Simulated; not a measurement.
# What PBEsol and HSE06 cost for Ge63

The system is a supercell of composition Ge63 with a charge of −2 per cell. A run at the HSE06 level (63 atoms, 1×1×1 shifted k mesh) needed 1.9 min, on one NVIDIA H100 GPU and 4 threads of an AMD EPYC 7R13 (Zen 3).

Cell: 63 atoms, edges of 11.351 Å, angles of 90°, 23.22 Å³ per atom. Single point with forces, populations and analysis of states, run with an electronic-structure code. Settings: plane waves to 420 eV with PAW; a 1×1×1 shifted k mesh; no spin polarisation; symmetry off. HSE06 took 1.9 min on one NVIDIA H100 GPU and 4 threads of an AMD EPYC 7R13 (Zen 3). Result: largest force 0.189 eV/Å.

At one k point in this cell, the results of HSE06 may be off.

Starting cell: 63 atoms, edges of 11.351 Å, angles of 90°, 23.22 Å³ per atom. Its atoms' positions may differ from those above. Relaxation of the atoms, run with an electronic-structure code. Further output: populations and fields on a grid. Settings: plane waves to 420 eV with PAW; a 1×1×1 shifted k mesh; no spin polarisation; symmetry off. PBEsol took 38 s on one NVIDIA H100 GPU and 4 threads of an AMD EPYC 7R13 (Zen 3). Result: gap 0.04 eV.

The HSE06 run was launched with `dft run in.yaml --threads 4 --pin off --max-ram 61750MiB --runs-dir r --events-out ev --progress --plain --backend cuda --devices 0, --max-vram 37GiB`.

Times are wall-clock times, each measured once on a host shared with other jobs, which makes it rough. Other jobs may have used the GPU too. The program was a development build of December 2026, and later builds may differ in speed. Gaps lie between the cell's highest filled and lowest empty level on the k mesh. Results belong to these settings; their convergence is not shown here.
